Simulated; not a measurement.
# How long does B2PLYP take for C2H2ClF2NSi?

C2H2ClF2NSi has 9 atoms, and is taken here with a charge of −1 and with spin multiplicity 2. A run at the B2PLYP/cc-pVDZ level (116 basis functions) took 4.0 s, on 4 threads of an Arm Neoverse V1.

Neighbour distances include: C–Cl 1.70 Å, Si–N 1.79 Å, Si–C 1.77 to 1.91 Å, C–F 1.36 to 1.37 Å. Single points, run with an electronic-structure code. Settings: unrestricted. Each one ran with 4 threads of an Arm Neoverse V1.
- B97 (ANO-RCC-VTZP, 246 functions; also forces): 74 s; energy −1083.71475 hartree
- ωB97X-V (cc-pVTZ, 246 functions; density fitting; also forces): 41 s; energy −1081.39135 hartree
- B2PLYP (cc-pVDZ, 116 functions; 15 frozen orbitals; no search from other starts; density fitting): 4.0 s; energy −1080.90703 hartree

No ratio to B97/ANO-RCC-VTZP is drawn for B2PLYP/cc-pVDZ, since the runs differ in settings.

The B2PLYP/cc-pVDZ run was launched with `dft run in.yaml --threads 4 --pin off --events-out ev --progress --plain --max-ram 10444MiB`.

Times are wall-clock times, each measured once on a host shared with other jobs, which makes it rough. The program was a development build of December 2026, and later builds may differ in speed. Unless noted, its times include a search for a lower state from other starts. The results hold for the settings shown, and need not be converged.
